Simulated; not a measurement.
# C5H16N2Si at 11 levels of theory: results, times and hardware

C5H16N2Si (SMILES CN(C)N[Si](C)(C)C) has 24 atoms, and is taken here as neutral and with spin multiplicity 1. A run at the CCSD(T)/def2-TZVPP level (483 basis functions) finished in 74 s, on one NVIDIA H100 GPU and 4 threads of an AMD EPYC 7R13 (Zen 3). Every run below took under five minutes.

Neighbour distances include: Si–N 1.73 Å, Si–C 1.87 Å, N–N 1.40 Å, C–N 1.44 to 1.45 Å. Single points, computed with an electronic-structure code. Hardware for each run: one NVIDIA H100 GPU and 4 threads of an AMD EPYC 7R13 (Zen 3).

| Method | Basis | Energy (hartree) | Correlation energy (hartree) | HOMO–LUMO gap (eV) | Dipole (D) | Wall time | Notes |
| --- | --- | --- | --- | --- | --- | --- | --- |
| LDA | def2-TZVPP (483 functions) | −595.35251 | – | 5.09 | – | 1.9 s |  |
| BLYP-D4 | def2-TZVPP (483 functions) | −599.18540 | – | 5.10 | – | 3.3 s |  |
| B97M-V | def2-TZVPP (483 functions) | −599.23086 | – | 5.69 | – | 5.5 s |  |
| r²SCAN-D4 | def2-TZVPP (483 functions) | −599.10607 | – | 6.10 | 0.91 | 4.3 s | also forces |
| BHLYP-D4 | def2-TZVPP (483 functions) | −599.14234 | – | 9.25 | – | 2.4 s |  |
| HSE06-D4 | def2-TZVPP (483 functions) | −598.80758 | – | 6.54 | – | 2.5 s |  |
| PBE0-D4 | def2-TZVPP (483 functions) | −598.83421 | – | 7.31 | – | 3.9 s |  |
| PBE-QIDH | def2-TZVPP (483 functions) | −598.69343 | – | – | – | 5.5 s | 12 frozen orbitals |
| MP2 | def2-QZVPP (949 functions) | −598.19005 | −1.53242 | – | – | 15 s | 12 frozen orbitals |
| RPA@PBE | def2-TZVPP (483 functions) | −598.95803 | −2.40825 | – | – | 3.3 s | 12 frozen orbitals |
| CCSD(T) | def2-TZVPP (483 functions) | −598.21527 | −1.58166 | – | – | 74 s | 12 frozen orbitals |

No ratio to LDA/def2-TZVPP is drawn for the higher levels, because of different settings or a GPU on a shared host.

The CCSD(T)/def2-TZVPP run was launched with `dft run in.yaml --threads 4 --pin off --events-out ev --progress --plain --max-ram 46080MiB --backend cuda --devices 0, --max-vram 37GiB`.

Times are wall-clock times, each measured once on a host shared with other jobs, which makes it rough. Other jobs may have used the GPU too. The times of the program are those of a development build of December 2026. Unless noted, its times include a search for a lower state from other starts. Results belong to these settings; their convergence is not shown here.
